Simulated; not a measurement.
# Timings for As4P: PBE, MP2 and more

As4P has 5 atoms, and is taken here as neutral and with spin multiplicity 2. A run at the MP2/def2-TZVP level (229 basis functions) finished in 19 s, on 4 threads of an Arm Neoverse V2, building on an earlier run.

Neighbour distances: As–As 2.45 to 2.51 Å, As–P 2.19 to 2.39 Å. Single points, run with an electronic-structure code. Settings: def2-TZVP (229 functions); unrestricted; no search from other starts; started from an earlier run. Each run used 4 threads of an Arm Neoverse V2.
- BLYP-D4: 8.0 s; energy −9285.17099 hartree
- PBE-D4 (also forces): 8.0 s; energy −9283.47323 hartree, dipole 0.60 D
- r²SCAN-D4: 23 s; energy −9284.88070 hartree
- HSE06-D4: 21 s; energy −9283.73891 hartree
- PBE0-D4: 27 s; energy −9283.73686 hartree
- MP2 (41 frozen orbitals): 19 s; energy −9278.73418 hartree, correlation energy −1.13004 hartree

No ratio to PBE-D4 is drawn for the higher levels, since the runs differ in settings. ⟨S²⟩ of the unrestricted determinant reaches 1.39, against 0.75 for a pure spin state.

The MP2 run was launched with `dft run in.yaml --threads 4 --pin off --events-out ev --progress --plain --max-ram 8704MiB`.

Each time is the wall time of a single run on a shared host, where other jobs can slow it. The program was a development build of December 2026, and later builds may differ in speed. Results belong to these settings; their convergence is not shown here.
